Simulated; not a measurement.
# Pb8Te9: results and run times by method

Pb8Te9 has 17 atoms, and is taken here with a charge of −1 and with spin multiplicity 2. A run at the PBE0-D4/def2-SVP level (442 basis functions) needed 17 s, on one NVIDIA H100 GPU and 2 threads of an AMD EPYC 7R13 (Zen 3), building on an earlier run. Every run below took under a minute.

Neighbour distances: Pb–Te 2.95 to 3.54 Å. Single points, computed with an electronic-structure code. Settings: def2-SVP (442 functions); unrestricted; density fitting; core potential; started from an earlier run. Hardware for each run: one NVIDIA H100 GPU and 2 threads of an AMD EPYC 7R13 (Zen 3).

| Method | Energy (hartree) | Wall time | Notes |
| --- | --- | --- | --- |
| PBE-D4 | −3956.47636 | 40 s |  |
| r²SCAN-D4 | −3957.87444 | 11 s | no search from other starts |
| PBE0-D4 | −3956.35905 | 17 s | no search from other starts |
| ωB97X-V | −3955.70324 | 30 s | no search from other starts |

No ratio to PBE-D4 is drawn for r²SCAN-D4, PBE0-D4 or ωB97X-V, since the runs differ in settings.

The PBE0-D4 run was launched with `dft run in.yaml --threads 2 --pin off --events-out ev --progress --plain --max-ram 32768MiB --backend cuda --devices 0, --max-vram 18GiB`.

Times are wall-clock times, each measured once on a shared host, where other jobs can slow it. Other jobs may have used the GPU too. The program was a development build of December 2026, and later builds may differ in speed. Unless noted, its times include a search for a lower state from other starts. The results hold for the settings shown, and need not be converged.
